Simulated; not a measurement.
# The cost of calculations on C5H5FN2O

C5H5FN2O (SMILES COc1nnccc1F) has 14 atoms, and is taken here as neutral and with spin multiplicity 1. A run at the r²SCAN-D4/def2-SVP level (151 basis functions) finished in 2.0 s, on 4 threads of an Arm Neoverse V1. Every run below took under ten seconds.

Neighbour distances include: C–F 1.34 Å, C–O 1.33 to 1.42 Å, N–N 1.30 Å, C–N 1.31 to 1.32 Å. Single points, run with an electronic-structure code. Each run used 4 threads of an Arm Neoverse V1.

| Method | Basis | Energy (hartree) | Wall time | Notes |
| --- | --- | --- | --- | --- |
| r²SCAN-D4 | def2-SVP (151 functions) | −477.44923 | 2.0 s | no search from other starts |
| HF | STO-3G (50 functions) | −469.23566 | 0.24 s |  |

No ratio is drawn from the two times, since the runs differ in settings.

The r²SCAN-D4/def2-SVP run was launched with `dft run input.yaml --threads 4 --pin off --max-ram 7830MiB --events-out events.jsonl --progress --plain --runs-dir runs`.

Times are wall-clock times, each measured once on a shared host, where other jobs can slow it. The times of the program are those of a development build of December 2026. Unless noted, its times include a search for a lower state from other starts. The results hold for the settings shown, and need not be converged.
